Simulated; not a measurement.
# C4HfN4O4 at 2 levels of theory: results, times and hardware

C4HfN4O4 has 13 atoms, and is taken here as neutral and with spin multiplicity 3, which need not be its ground state. A run at the BHLYP/def2-SVPD level (287 basis functions) finished in 9.0 s, on one NVIDIA H100 GPU and 4 threads of an AMD EPYC 7R13 (Zen 3).

Neighbour distances: Hf–N 1.94 Å, Hf–C 3.10 Å, C–O 1.11 Å, C–N 1.16 Å. The geometry need not be a minimum. Single point with forces, computed with an electronic-structure code. Settings: def2-SVPD (287 functions); unrestricted; no search from other starts; core potential. BHLYP took 9.0 s on one NVIDIA H100 GPU and 4 threads of an AMD EPYC 7R13 (Zen 3). Result: energy −719.39763 hartree, dipole 4.25 D.

Another geometry was used too. Neighbour distances: Hf–N 2.02 Å, C–O 1.16 Å, C–N 1.20 Å. Single point, computed with an electronic-structure code. Settings: def2-TZVP (412 functions); restricted open-shell; core potential. wPBEh took 2.4 min on one NVIDIA H100 GPU and 4 threads of an AMD EPYC 7R13 (Zen 3). Result: energy −720.02777 hartree.

The BHLYP/def2-SVPD run was launched with `dft run in.yaml --threads 4 --pin off --events-out ev --progress --plain --max-ram 46080MiB --backend cuda --devices 0, --max-vram 37GiB`.

Each time is the wall time of a single run on a shared host, where other jobs can slow it. Other jobs may have used the GPU too. The program was a development build of December 2026, and later builds may differ in speed. Unless noted, its times include a search for a lower state from other starts. The results hold for the settings shown, and need not be converged.
